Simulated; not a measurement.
# The cost of calculations on ScHf7O16

The system is a supercell of composition ScHf7O16 with a charge of +1 per cell. A run at the HSE06 level (24 atoms, 1×1×1 shifted k mesh) finished in 39 s, on one NVIDIA H100 GPU and 2 threads of an AMD EPYC 7R13 (Zen 3), building on an earlier run. Every run below took under a minute.

Cell: 24 atoms, edges of 7.192, 7.352 and 7.330 Å, angles of 58.7°, 60.8° and 60.5°, 11.41 Å³ per atom. Single points with forces, run with an electronic-structure code. Settings: a 1×1×1 shifted k mesh; spin-polarised; total moment held. Each run used one NVIDIA H100 GPU and 2 threads of an AMD EPYC 7R13 (Zen 3).
- PBE (plane waves to 550 eV with PAW (an earlier set)): 4.6 s; gap 0.25 eV, largest force 0.013 eV/Å, net moment 2.00 μB
- r²SCAN (plane waves to 500 eV with PAW (an earlier set)): 6.6 s; gap 0.29 eV, largest force 0.322 eV/Å, net moment 2.00 μB
- HSE06 (plane waves to 420 eV with PAW (an earlier set); started from an earlier run; also populations, field gradients and analysis of states): 39 s; gap 0.94 eV, largest force 1.316 eV/Å, net moment 2.00 μB

No ratio to PBE is drawn for r²SCAN or HSE06, since the runs differ in settings. At one k point in this cell, the results of HSE06 may be off.

Times are wall-clock times, each measured once on a host shared with other jobs, which makes it rough. Other jobs may have used the GPU too. The program was a development build of December 2026, and later builds may differ in speed. With spin, its times can include a search for a lower state. Gaps lie between the cell's highest filled and lowest empty level on the k mesh. The 1×1×1 mesh is coarse, and a denser one would cost more. The results hold for the settings shown, and need not be converged.
